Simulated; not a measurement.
# COTa at 11 levels of theory: results, times and hardware

COTa has 3 atoms, and is taken here with a charge of +1 and with spin multiplicity 7, which need not be its ground state. A run at the CCSDT(Q)/def2-SVP level (60 basis functions) needed 12 s, on one NVIDIA H100 GPU and 2 threads of an AMD EPYC 7R13 (Zen 3). Every run below took under a minute.

Neighbour distances: Ta–O 1.85 Å, C–O 1.25 Å. Single points, computed with an electronic-structure code. Settings: def2-SVP (60 functions); unrestricted; core potential.

| Method | Energy (hartree) | Correlation energy (hartree) | Wall time | Hardware | Notes |
| --- | --- | --- | --- | --- | --- |
| PBE | −169.57962 | – | 7.0 s | 1 thread, AMD EPYC 7R13 (Zen 3) |  |
| revPBE | −169.71247 | – | 8.0 s | 1 thread, AMD EPYC 7R13 (Zen 3) |  |
| r²SCAN | −169.65860 | – | 17 s | 1 thread, AMD EPYC 7R13 (Zen 3) |  |
| HF | −168.57908 | – | 1.6 s | 1 thread, AMD EPYC 7R13 (Zen 3) |  |
| B3LYP | −169.67544 | – | 2.2 s | 1 thread, AMD EPYC 7R13 (Zen 3) |  |
| PBE0 | −169.53324 | – | 2.4 s | 1 thread, AMD EPYC 7R13 (Zen 3) |  |
| ωB97M-V | −169.52829 | – | 11 s | 1 thread, AMD EPYC 7R13 (Zen 3) |  |
| B2PLYP | −169.36643 | – | 8.0 s | 1 thread, AMD EPYC 7R13 (Zen 3) | 6 frozen orbitals |
| RPA@PBE | −169.04568 | −0.52055 | 9.5 s | 1 thread, AMD EPYC 7R13 (Zen 3) | 6 frozen orbitals |
| CCSD(T) | −168.89425 | −0.31517 | 11 s | 1 thread, AMD EPYC 7R13 (Zen 3) | 6 frozen orbitals |
| CCSDT(Q) | −168.89731 | −0.31823 | 12 s | 1 × NVIDIA H100 + 2 threads, AMD EPYC 7R13 (Zen 3) | 6 frozen orbitals |

No ratio to PBE is drawn for the higher levels, because of different hardware or searches for a lower state. CCSDT(Q) lies 3.06 millihartree below CCSD(T). The T1 diagnostic reaches 0.049, so coupled cluster is less dependable here than usual.

The CCSDT(Q) run was launched with `dft run in.yaml --threads 2 --pin off --events-out ev --progress --plain --max-ram 24576MiB --backend cuda --devices 0, --max-vram 18GiB`.

Times are wall-clock times, each measured once on a shared host, where other jobs can slow it. Other jobs may have used the GPU too. The times of the program are those of a development build of December 2026. Unless noted, its times include a search for a lower state from other starts. The results hold for the settings shown, and need not be converged.
